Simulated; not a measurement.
# C3H10FNSi2 at 3 levels of theory: results, times and hardware

C3H10FNSi2 (SMILES F[SiH]1CC[SiH2]NC1) has 17 atoms, and is taken here as neutral and with spin multiplicity 1. A run at the CCSD(T)/def2-SVP level (156 basis functions) finished in 54 s, on 2 threads of an Intel Xeon at 2.7 GHz.

Neighbour distances include: Si–F 1.64 Å, Si–N 1.75 Å, Si–C 1.88 to 1.89 Å, C–N 1.47 Å. Single points, run with an electronic-structure code. Hardware for each run: 2 threads of an Intel Xeon at 2.7 GHz.
- MP2 (def2-TZVPP, 379 functions; 15 frozen orbitals): 22 s; energy −852.63071 hartree, correlation energy −1.21642 hartree
- CCSD(T) (def2-SVP, 156 functions; 15 frozen orbitals): 54 s; energy −851.94900 hartree, correlation energy −1.06798 hartree

No cost ratio is given, since the runs differ in settings.

Another geometry was used too. Neighbour distances include: Si–F 1.62 Å, Si–N 1.72 Å, Si–C 1.89 to 1.90 Å, C–N 1.45 Å. Single point, run with an electronic-structure code. Settings: def2-SVP (156 functions); no search from other starts. r²SCAN-D4 took 4.5 s on 2 threads of an Intel Xeon at 2.7 GHz. Result: energy −853.41717 hartree.

The CCSD(T)/def2-SVP run was launched with `dft run input.yaml --threads 2 --pin off --max-ram 5220MiB --events-out events.jsonl --progress --plain --runs-dir runs`.

Each time is the wall time of a single run on a shared host, where other jobs can slow it. The times of the program are those of a development build of December 2026. Unless noted, its times include a search for a lower state from other starts. Results belong to these settings; their convergence is not shown here.
